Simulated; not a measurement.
CH6F2OSi2 at 11 levels of theory: results, times and hardware

CH6F2OSi2 has 12 atoms, and is taken here as neutral and with spin multiplicity 1. A run at the CCSD(T)/def2-TZVPP level (292 basis functions) took 4.0 s, on one NVIDIA H100 GPU and 4 threads of an AMD EPYC 7R13 (Zen 3).

Neighbour distances include: Si–F 1.59 Å, Si–O 1.61 to 1.64 Å, Si–C 1.83 Å, Si–H 1.48 Å. The geometry need not be a minimum. Single points, run with an electronic-structure code.

Method     Basis                       Energy (hartree)  Correlation energy (hartree)  HOMO–LUMO gap (eV)  Wall time  Hardware                                            Notes
LDA        def2-TZVPP (292 functions)  −891.50018        –                             –                   1.3 s      4 threads, AMD EPYC 7R13 (Zen 3)
PBE-D4     def2-TZVPP (292 functions)  −895.39439        –                             –                   1.9 s      4 threads, AMD EPYC 7R13 (Zen 3)
B97M-V     def2-TZVPP (292 functions)  −895.78774        –                             –                   7.5 s      4 threads, AMD EPYC 7R13 (Zen 3)
r²SCAN-D4  def2-TZVPP (292 functions)  −895.83610        –                             –                   3.6 s      4 threads, AMD EPYC 7R13 (Zen 3)
B3LYP-D4   def2-TZVPP (292 functions)  −896.09050        –                             –                   2.8 s      4 threads, AMD EPYC 7R13 (Zen 3)
PBE0-D4    def2-TZVPP (292 functions)  −895.46465        –                             9.30                3.2 s      4 threads, AMD EPYC 7R13 (Zen 3)
ωB97M-V    def2-TZVPP (292 functions)  −895.89307        –                             –                   9.5 s      4 threads, AMD EPYC 7R13 (Zen 3)
PBE-QIDH   def2-TZVPP (292 functions)  −895.26005        –                             –                   8.5 s      4 threads, AMD EPYC 7R13 (Zen 3)                    14 frozen orbitals
MP2        def2-QZVPP (548 functions)  −894.68442        −1.24246                      –                   3.2 s      1 × NVIDIA H100 + 4 threads, AMD EPYC 7R13 (Zen 3)  14 frozen orbitals
RPA@PBE    def2-TZVPP (292 functions)  −895.15616        −1.82850                      –                   8.0 s      4 threads, AMD EPYC 7R13 (Zen 3)                    14 frozen orbitals
CCSD(T)    def2-TZVPP (292 functions)  −894.62778        −1.22068                      –                   4.0 s      1 × NVIDIA H100 + 4 threads, AMD EPYC 7R13 (Zen 3)  14 frozen orbitals

On like hardware and at like settings, r²SCAN-D4/def2-TZVPP took about 1.9 times as long as PBE-D4/def2-TZVPP, and PBE0-D4/def2-TZVPP about 1.7 times. No ratio to PBE-D4/def2-TZVPP is drawn for some of the others, because of different hardware or settings or possibly different loads on the hosts.

Neighbour distances at the start include: Si–F 1.58 to 1.59 Å, Si–O 1.63 to 1.66 Å, Si–C 1.83 Å, Si–H 1.48 Å. Geometry optimisation, run with an electronic-structure code. Settings: def2-TZVP (234 functions). PBE0-D4 took 15 s on one NVIDIA H100 GPU and 4 threads of an AMD EPYC 7R13 (Zen 3). Result: energy −895.46288 hartree, dipole 1.78 D.

The CCSD(T)/def2-TZVPP run was launched with:
    dft run in.yaml --threads 4 --pin off --events-out ev --progress --plain --max-ram 46080MiB --backend cuda --devices 0, --max-vram 37GiB

Each time is the wall time of a single run on a shared host, where other jobs can slow it. Other jobs may have used the GPU too. The times of the program are those of a development build of December 2026. Unless noted, its times include a search for a lower state from other starts. The results hold for the settings shown, and need not be converged.
